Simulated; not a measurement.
# The cost of calculations on C4H8GeSSi

C4H8GeSSi (SMILES [SiH3][S][GeH]1[CH]=CC=[CH]1) has 15 atoms, and is taken here as neutral and with spin multiplicity 1. A run at the CCSD(T)/def2-SVP level (164 basis functions) took 61 s, on 4 threads of an Arm Neoverse V1. Every run below took under five minutes.

Neighbour distances include: Ge–S 2.24 Å, Ge–C 1.95 Å, Si–S 2.15 Å, C–C 1.35 to 1.48 Å. Single points, computed with an electronic-structure code. Each run used 4 threads of an Arm Neoverse V1.
- MP2 (def2-TZVPP, 368 functions; 23 frozen orbitals): 18 s; energy −2919.23516 hartree, correlation energy −1.18823 hartree
- CCSD(T) (def2-SVP, 164 functions; 23 frozen orbitals): 61 s; energy −2918.45166 hartree, correlation energy −1.08122 hartree

No ratio is drawn from the two times, since the runs differ in settings.

Another geometry was used too. Neighbour distances include: Ge–S 2.23 Å, Ge–C 1.96 to 1.97 Å, Si–S 2.15 Å, C–C 1.34 to 1.46 Å. Single point, run with an electronic-structure code. Settings: def2-SVP (164 functions); no search from other starts. r²SCAN-D4 took 3.3 s on 4 threads of an Arm Neoverse V1. Result: energy −2921.18181 hartree.

The CCSD(T)/def2-SVP run was launched with `dft run input.yaml --threads 4 --pin off --max-ram 7830MiB --events-out events.jsonl --progress --plain --runs-dir runs`.

Times are wall-clock times, each measured once on a host shared with other jobs, which makes it rough. The times of the program are those of a development build of December 2026. Unless noted, its times include a search for a lower state from other starts. Results belong to these settings; their convergence is not shown here.
